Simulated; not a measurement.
# B6H5Cl at 10 levels of theory: results, times and hardware

B6H5Cl has 12 atoms, and is taken here with a charge of −2 and with spin multiplicity 1. A run at the CCSD(T)/def2-SVPD level (187 basis functions) finished in 74 s, on 4 threads of an Intel Xeon at 2.5 GHz, building on an earlier run.

Neighbour distances: B–Cl 1.91 Å, B–B 1.73 to 1.76 Å, B–H 1.23 Å. Single points, run with an electronic-structure code. Settings: no search from other starts. Each one ran with 4 threads of an Intel Xeon at 2.5 GHz.

| Method | Basis | Energy (hartree) | Correlation energy (hartree) | HOMO–LUMO gap (eV) | Wall time | Notes |
| --- | --- | --- | --- | --- | --- | --- |
| PBE-D4 | def2-TZVPD (313 functions) | −611.99971 | – | 1.92 | 9.0 s | started from an earlier run |
| r²SCAN-D4 | def2-TZVPD (313 functions) | −612.29535 | – | 2.47 | 15 s | started from an earlier run |
| HF | 6-31G (77 functions) | −610.32260 | – | 13.47 | 1.4 s |  |
| B3LYP-D4 | def2-TZVPD (313 functions) | −612.46438 | – | 2.79 | 13 s | started from an earlier run |
| PBE0-D4 | def2-TZVPD (313 functions) | −612.07440 | – | 3.18 | 13 s | started from an earlier run |
| ωB97M-V | def2-TZVPD (313 functions) | −612.31010 | – | 5.44 | 36 s | started from an earlier run |
| PBE-QIDH | def2-TZVPD (313 functions) | −611.94673 | – | – | 64 s | 11 frozen orbitals; started from an earlier run; also forces |
| MP2 | def2-TZVPD (313 functions) | −611.40308 | −0.89691 | – | 21 s | 11 frozen orbitals; started from an earlier run |
| RPA@PBE | def2-TZVPD (313 functions) | −611.92023 | −1.46591 | – | 28 s | 11 frozen orbitals; started from an earlier run |
| CCSD(T) | def2-SVPD (187 functions) | −611.06282 | −0.85017 | – | 74 s | 11 frozen orbitals; started from an earlier run |

No ratio to PBE-D4/def2-TZVPD is drawn for the higher levels, because of different settings or a start from an earlier run. The highest filled level lies above zero in at least one run, where the extra charge is then held only by the finite basis.

The CCSD(T)/def2-SVPD run was launched with `dft run in.yaml --threads 4 --pin off --events-out ev --progress --plain --max-ram 4787MiB`.

Each time is the wall time of a single run on a host shared with other jobs, which makes it rough. The program was a development build of December 2026, and later builds may differ in speed. The results hold for the settings shown, and need not be converged.
